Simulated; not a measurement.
# What r²SCAN and CCSD(T) cost for CHMg2Te

CHMg2Te has 5 atoms, and is taken here as neutral and with spin multiplicity 2. A run at the CCSD(T)/def2-SVP level (81 basis functions) finished in 15 s, on 1 thread of an Intel Xeon 6975P-C (Granite Rapids). Every run below took under a minute.

Neighbour distances: Mg–Te 2.67 Å, Mg–Mg 2.76 Å, Mg–C 2.08 Å, C–H 1.10 Å. Single points, computed with an electronic-structure code. Settings: unrestricted; core potential. Each one ran with 1 thread of an Intel Xeon 6975P-C (Granite Rapids).
- PBE0 (def2-TZVPD, 175 functions; also forces): 11 s; energy −706.63489 hartree, dipole 2.66 D
- MP2 (def2-TZVPP, 159 functions; 7 frozen orbitals): 37 s; energy −705.66302 hartree, correlation energy −0.98547 hartree
- CCSD(T) (def2-SVP, 81 functions; 7 frozen orbitals): 15 s; energy −704.81115 hartree, correlation energy −0.33367 hartree

No ratio to PBE0/def2-TZVPD is drawn for MP2/def2-TZVPP or CCSD(T)/def2-SVP, since the runs differ in settings.

Another geometry was used too. Neighbour distances: Mg–Te 2.69 Å, Mg–Mg 2.95 Å, Mg–C 2.10 Å, C–H 1.13 Å. Single point, run with an electronic-structure code. Settings: def2-SVP (81 functions); unrestricted; no search from other starts; core potential. r²SCAN-D4 took 3.9 s on 1 thread of an Intel Xeon 6975P-C (Granite Rapids). Result: energy −706.70009 hartree.

The CCSD(T)/def2-SVP run was launched with `dft run input.yaml --threads 1 --pin off --max-ram 2610MiB --events-out events.jsonl --progress --plain --runs-dir runs`.

Times are wall-clock times, each measured once on a host shared with other jobs, which makes it rough. The times of the program are those of a development build of December 2026. Unless noted, its times include a search for a lower state from other starts. The results hold for the settings shown, and need not be converged.
